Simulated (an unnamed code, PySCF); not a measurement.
# The cost of calculations on C2H9NO2Si2

C2H9NO2Si2 (SMILES CC(=O)O[SiH2]N[SiH3]) has 16 atoms, and is taken here as neutral and with spin multiplicity 1. An NMR calculation at the PBE0/pcSseg-1 level (178 basis functions) needed 83 s in PySCF, on 1 thread of an Intel Xeon at 2.5 GHz.

Neighbour distances include: Si–O 1.73 Å, Si–N 1.72 to 1.75 Å, C–O 1.21 to 1.34 Å, C–C 1.50 Å. NMR calculations, run with PySCF 2.14.0 (with in-house routines). Settings: pcSseg-1 (178 functions); density fitting. Each run used 1 thread of an Intel Xeon at 2.5 GHz.
- KT3: 63 s; mean C shielding 89.7 ppm, mean H shielding 27.98 ppm, HOMO–LUMO gap 5.47 eV
- PBE0 (also field gradients and fields on a grid): 83 s; mean C shielding 84.3 ppm, mean H shielding 27.87 ppm, HOMO–LUMO gap 7.94 eV

No ratio is drawn from the two times, since the runs differ in settings.

Another geometry was used too. Neighbour distances include: Si–O 1.67 Å, Si–N 1.72 to 1.74 Å, C–O 1.20 to 1.32 Å, C–C 1.51 Å. Single point, run with the unnamed code. Settings: def2-SVP (151 functions); no search from other starts; r²SCAN-D4 on 4 threads of an Arm Neoverse V1. Result: energy −865.31112 hartree.

The r²SCAN-D4/def2-SVP run was launched with `dft run input.yaml --threads 4 --pin off --max-ram 7830MiB --events-out events.jsonl --progress --plain --runs-dir runs`.

Each time is the wall time of a single run on a shared host, where other jobs can slow it. The unnamed code was a development build of December 2026. The results hold for the settings shown, and need not be converged.
